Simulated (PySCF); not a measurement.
# C6H9GdO6: results and run times by method

C6H9GdO6 has 22 atoms, and is taken here as neutral and with spin multiplicity 1. A run at the PBE0 level (246 basis functions) finished in 37 s in PySCF, on 4 threads of an Arm Neoverse V2, building on an earlier run.

Neighbour distances include: Gd–O 2.35 to 2.36 Å, Gd–C 2.72 Å, C–O 1.28 to 1.29 Å, C–C 1.51 Å. Single points with forces, run with PySCF 2.14.0. Settings: Gd lcecp-1-SVP with ECP53, O def2-SVP, C def2-SVP, H def2-SVP (246 functions); density fitting; 7 f electrons in the core, outside the multiplicity; started from an earlier run. Each one ran with 4 threads of an Arm Neoverse V2.

| Method | Energy (hartree) | HOMO–LUMO gap (eV) | Dipole (D) | Wall time |
| --- | --- | --- | --- | --- |
| revPBE | −720.97719 | 5.06 | 0.26 | 28 s |
| M06-L | −721.07184 | 5.71 | 0.28 | 52 s |
| TPSS | −721.24669 | 5.29 | 0.24 | 52 s |
| PBE0 | −720.38428 | 7.77 | 0.26 | 37 s |

No ratio to revPBE is drawn for M06-L, TPSS or PBE0, because of a start from an earlier run.

The PBE0 run was launched with `OMP_NUM_THREADS=4 python run.py`.

Times are wall-clock times, each measured once on a host shared with other jobs, which makes it rough. The results hold for the settings shown, and need not be converged.
